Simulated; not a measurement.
# What HF and ωB97X cost for C5HBCl2F6O2

C5HBCl2F6O2 has 17 atoms, and is taken here with a charge of +1 and with spin multiplicity 2. A run at the ωB97X/cc-pVTZ-DK level (502 basis functions) needed 34 s, on one NVIDIA H100 GPU and 11 threads of an AMD EPYC 7R13 (Zen 3).

Neighbour distances include: B–Cl 1.79 to 1.81 Å, C–F 1.33 Å, C–O 1.27 Å, B–O 1.52 Å. Single points with forces, run with an electronic-structure code. Settings: unrestricted. Each run used one NVIDIA H100 GPU and 11 threads of an AMD EPYC 7R13 (Zen 3).

| Method | Basis | Energy (hartree) | Wall time |
| --- | --- | --- | --- |
| HF | def2-TZVPP (532 functions) | −1880.16374 | 20 s |
| ωB97X | cc-pVTZ-DK (502 functions) | −1889.37117 | 34 s |

No ratio is drawn from the two times, since the runs differ in settings. ⟨S²⟩ of the unrestricted determinant reaches 1.01, against 0.75 for a pure spin state.

The ωB97X/cc-pVTZ-DK run was launched with `dft run in.yaml --threads 11 --pin off --events-out ev --progress --plain --max-ram 110592MiB --backend cuda --devices 0, --max-vram 75GiB`.

Each time is the wall time of a single run on a shared host, where other jobs can slow it. The times of the program are those of a development build of December 2026. Unless noted, its times include a search for a lower state from other starts. The results hold for the settings shown, and need not be converged.
